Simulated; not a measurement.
The cost of calculations on CH4Ge

CH4Ge has 6 atoms, and is taken here as neutral and with spin multiplicity 1. A run at the r²SCAN-D4/def2-SVP level (66 basis functions) took 3.3 s, on 2 threads of an Arm Neoverse V1. Every run below took under ten seconds.

Neighbour distances: C–H 1.08 Å. No bond of normal length joins CH4 and Ge, which come within 3.12 Å. Single points, computed with an electronic-structure code. Hardware for each run: 2 threads of an Arm Neoverse V1.

Method     Basis                    Energy (hartree)  Wall time  Notes
r²SCAN-D4  def2-SVP (66 functions)  −2117.04801       3.3 s      no search from other starts
HF         STO-3G (27 functions)    −2091.28383       0.20 s

No cost ratio is given, since the runs differ in settings.

The r²SCAN-D4/def2-SVP run was launched with:
    dft run input.yaml --threads 2 --pin off --max-ram 4350MiB --events-out events.jsonl --progress --plain --runs-dir runs

Times are wall-clock times, each measured once on a shared host, where other jobs can slow it. The times of the program are those of a development build of December 2026. Unless noted, its times include a search for a lower state from other starts. Results belong to these settings; their convergence is not shown here.
